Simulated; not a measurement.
# GeNHF at 10 levels of theory: results, times and hardware

GeNHF has 4 atoms, and is taken here with a charge of +1 and with spin multiplicity 5, which need not be its ground state. A run at the CCSDT(Q)/cc-pVDZ level (60 basis functions) finished in 8.5 s, on one NVIDIA H100 GPU and 2 threads of an AMD EPYC 7R13 (Zen 3). Every run below took under ten seconds.

Neighbour distances: Ge–F 1.74 Å, Ge–N 1.95 Å, Ge–H 1.57 Å. Single points, run with an electronic-structure code. Settings: cc-pVDZ (60 functions); unrestricted.

| Method | Energy (hartree) | Correlation energy (hartree) | Wall time | Hardware | Notes |
| --- | --- | --- | --- | --- | --- |
| PBE | −2231.16902 | – | 1.4 s | 1 thread, AMD EPYC 7R13 (Zen 3) |  |
| r²SCAN | −2231.56890 | – | 3.4 s | 1 thread, AMD EPYC 7R13 (Zen 3) |  |
| HF | −2229.39467 | – | 0.96 s | 1 thread, AMD EPYC 7R13 (Zen 3) |  |
| B3LYP | −2231.68230 | – | 1.9 s | 1 thread, AMD EPYC 7R13 (Zen 3) |  |
| PBE0 | −2231.22130 | – | 1.9 s | 1 thread, AMD EPYC 7R13 (Zen 3) |  |
| ωB97M-V | −2231.48276 | – | 7.5 s | 1 thread, AMD EPYC 7R13 (Zen 3) |  |
| B2PLYP | −2231.10584 | – | 3.5 s | 1 thread, AMD EPYC 7R13 (Zen 3) | 16 frozen orbitals |
| RPA@PBE | −2229.91052 | −0.59101 | 2.4 s | 1 thread, AMD EPYC 7R13 (Zen 3) | 16 frozen orbitals |
| CCSD(T) | −2229.75681 | −0.36214 | 6.0 s | 1 thread, AMD EPYC 7R13 (Zen 3) | 16 frozen orbitals |
| CCSDT(Q) | −2229.75902 | −0.36433 | 8.5 s | 1 × NVIDIA H100 + 2 threads, AMD EPYC 7R13 (Zen 3) | 16 frozen orbitals |

No ratio to PBE is drawn for the higher levels, because of different hardware or searches for a lower state. CCSDT(Q) lies 2.21 millihartree below CCSD(T).

The CCSDT(Q) run was launched with `dft run in.yaml --threads 2 --pin off --events-out ev --progress --plain --max-ram 24576MiB --backend cuda --devices 0, --max-vram 18GiB`.

Times are wall-clock times, each measured once on a shared host, where other jobs can slow it. Other jobs may have used the GPU too. The times of the program are those of a development build of December 2026. Unless noted, its times include a search for a lower state from other starts. The results hold for the settings shown, and need not be converged.
